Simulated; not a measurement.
Timings for CH4FMgN: HF and r²SCAN

CH4FMgN (SMILES N[CH2][Mg][F]) has 8 atoms, and is taken here as neutral and with spin multiplicity 1. A run at the r²SCAN-D4/def2-SVP level (80 basis functions) needed 4.2 s, on 1 thread of an AMD EPYC (Zen 3).

Neighbour distances include: Mg–F 1.74 Å, Mg–C 2.17 Å, C–N 1.41 Å, N–H 1.01 Å. Single points, run with an electronic-structure code. Hardware for each run: 1 thread of an AMD EPYC (Zen 3).

Method     Basis                    Energy (hartree)  Wall time  Notes
r²SCAN-D4  def2-SVP (80 functions)  −394.85558        4.2 s      no search from other starts
HF         STO-3G (28 functions)    −388.56663        0.45 s

No cost ratio is given, since the runs differ in settings.

The r²SCAN-D4/def2-SVP run was launched with:
    dft run input.yaml --threads 1 --pin off --max-ram 2610MiB --events-out events.jsonl --progress --plain --runs-dir runs

Each time is the wall time of a single run on a shared host, where other jobs can slow it. The times of the program are those of a development build of December 2026. Unless noted, its times include a search for a lower state from other starts. The results hold for the settings shown, and need not be converged.
